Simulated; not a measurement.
# Timings for SiPNH5O: HF and r²SCAN

SiPNH5O has 9 atoms, and is taken here as neutral and with spin multiplicity 2. A run at the r²SCAN-D4/def2-SVP level (89 basis functions) needed 2.8 s, on 2 threads of an Arm Neoverse V1.

Neighbour distances include: Si–P 2.56 Å, P–O 1.61 Å, P–N 1.88 Å, Si–O 1.71 Å. Single points, computed with an electronic-structure code. Settings: unrestricted. Each one ran with 2 threads of an Arm Neoverse V1.

| Method | Basis | Energy (hartree) | Wall time | Notes |
| --- | --- | --- | --- | --- |
| r²SCAN-D4 | def2-SVP (89 functions) | −763.38629 | 2.8 s | no search from other starts |
| HF | STO-3G (33 functions) | −752.90420 | 0.18 s |  |

No ratio is drawn from the two times, since the runs differ in settings.

The r²SCAN-D4/def2-SVP run was launched with `dft run input.yaml --threads 2 --pin off --max-ram 4350MiB --events-out events.jsonl --progress --plain --runs-dir runs`.

Times are wall-clock times, each measured once on a host shared with other jobs, which makes it rough. The program was a development build of December 2026, and later builds may differ in speed. Unless noted, its times include a search for a lower state from other starts. Results belong to these settings; their convergence is not shown here.
